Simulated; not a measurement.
# KBaYSi2O7 at 2 levels of theory: results, times and hardware

The system is a periodic cell of composition KBaYSi2O7. A run at the r²SCAN level (48 atoms, 3×4×2 k mesh) finished in 3.8 min, on 1 thread of an Intel Xeon 6975P-C (Granite Rapids). Every run below took under five minutes.

Cell: 48 atoms, space group P2_1/c, edges of 9.886, 5.787 and 14.405 Å, angles of 90°, 117° and 90°, 15.30 Å³ per atom. Single points with forces, stress, populations and field gradients, computed with an electronic-structure code. Settings: a 3×4×2 k mesh; no spin polarisation. Each run used 1 thread of an Intel Xeon 6975P-C (Granite Rapids).

| Method | Basis | Gap (eV) | Pressure (GPa) | Largest force (eV/Å) | Wall time |
| --- | --- | --- | --- | --- | --- |
| PBE | PAW, 420 eV | 4.71 | −0.8 | 0.074 | 2.2 min |
| r²SCAN | PAW, 500 eV | 5.31 | −4.2 | 0.435 | 3.8 min |

No cost ratio is given, since the runs differ in settings.

The r²SCAN run was launched with `dft run input.yaml --threads 1 --pin off --max-ram 3072MiB --backend cpu --events-out ev --progress --plain --runs-dir out`.

Each time is the wall time of a single run on a host shared with other jobs, which makes it rough. The program was a development build of December 2026, and later builds may differ in speed. Gaps are read on the k mesh, which can miss the band edges. Results belong to these settings; their convergence is not shown here.
